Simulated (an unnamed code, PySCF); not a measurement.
# What r²SCAN cost for C4H7ClO

C4H7ClO (SMILES C=C(Cl)COC) has 13 atoms, and is taken here as neutral and with spin multiplicity 1.

Neighbour distances: C–Cl 1.73 Å, C–O 1.40 to 1.41 Å, C–C 1.32 to 1.51 Å, C–H 1.07 to 1.10 Å. Single points, computed with the unnamed code. Hardware for each run: 2 threads of an Intel Xeon at 2.7 GHz.
- r²SCAN-D4 (def2-SVP, 123 functions; no search from other starts): 2.2 s; energy −691.53756 hartree
- HF (STO-3G, 41 functions): 0.39 s; energy −682.06925 hartree

No cost ratio is given, since the runs differ in settings.

Another geometry was used too. Neighbour distances: C–Cl 1.74 Å, C–O 1.39 Å, C–C 1.33 to 1.50 Å, C–H 1.09 to 1.11 Å. TDDFT calculation with polarisability, run with PySCF 2.14.0 (with in-house routines). Settings: def2-SVPD (186 functions); density fitting; continuum solvent, methanol; B3LYP (6 singlets). Result: lowest singlet excitation 6.25 eV, HOMO–LUMO gap 6.85 eV.

The r²SCAN-D4/def2-SVP run was launched with `dft run input.yaml --threads 2 --pin off --max-ram 4350MiB --events-out events.jsonl --progress --plain --runs-dir runs`.

Times are wall-clock times, each measured once on a shared host, where other jobs can slow it. The times of the unnamed code are those of a development build of December 2026. Unless noted, its times include a search for a lower state from other starts. The results hold for the settings shown, and need not be converged.
